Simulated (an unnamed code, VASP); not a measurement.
# HfO2 at 4 levels of theory: results, times and hardware

The system is a crystal of composition HfO2. A run at the HSE06 level (3 atoms, 6×6×4 k mesh) needed 34 s in the unnamed code, on 2 threads of an Arm Neoverse V2.

Cell: 3 atoms, space group P-3m1, edges of 3.252, 3.252 and 5.602 Å, angles of 90°, 90° and 120°, 17.10 Å³ per atom. Single points with forces, stress, populations and fields on a grid, run with the unnamed code. Settings: no spin polarisation. Each run used 2 threads of an Arm Neoverse V2.
- PBE (plane waves to 420 eV with PAW; 12×12×6 mesh; also bands on a path, DOS and Bader charges): 24 s; gap 4.76 eV, pressure 0.0 GPa, largest force 0.001 eV/Å
- r²SCAN (plane waves to 500 eV with PAW; 12×12×6 mesh): 12 s; gap 5.28 eV, pressure −3.4 GPa, largest force 0.337 eV/Å
- HSE06 (plane waves to 420 eV with PAW; 6×6×4 mesh): 34 s; gap 6.41 eV, pressure −3.4 GPa, largest force 0.443 eV/Å

No ratio to PBE is drawn for r²SCAN or HSE06, since the runs differ in settings.

Starting cell: 3 atoms, space group P-3m1, edges of 3.219, 3.219 and 5.179 Å, angles of 90°, 90° and 120°, 15.49 Å³ per atom. Relaxation of cell and atoms, computed with VASP 6.6.1. Settings: plane waves to 660 eV with PAW (Hf_pv, O); a 12×12×4 k mesh; no spin polarisation; r²SCAN+rVV10. Result: relaxed volume 13.53 Å³/atom, gap 5.00 eV.

The HSE06 run was launched with `dft run input.yaml --threads 2 --pin off --max-ram 2662MiB --backend cpu --events-out ev --progress --plain --runs-dir out`.

Each time is the wall time of a single run on a shared host, where other jobs can slow it. The unnamed code was a development build of December 2026, and later builds may differ in speed. Gaps are read on the k mesh, which can miss the band edges. Results belong to these settings; their convergence is not shown here.
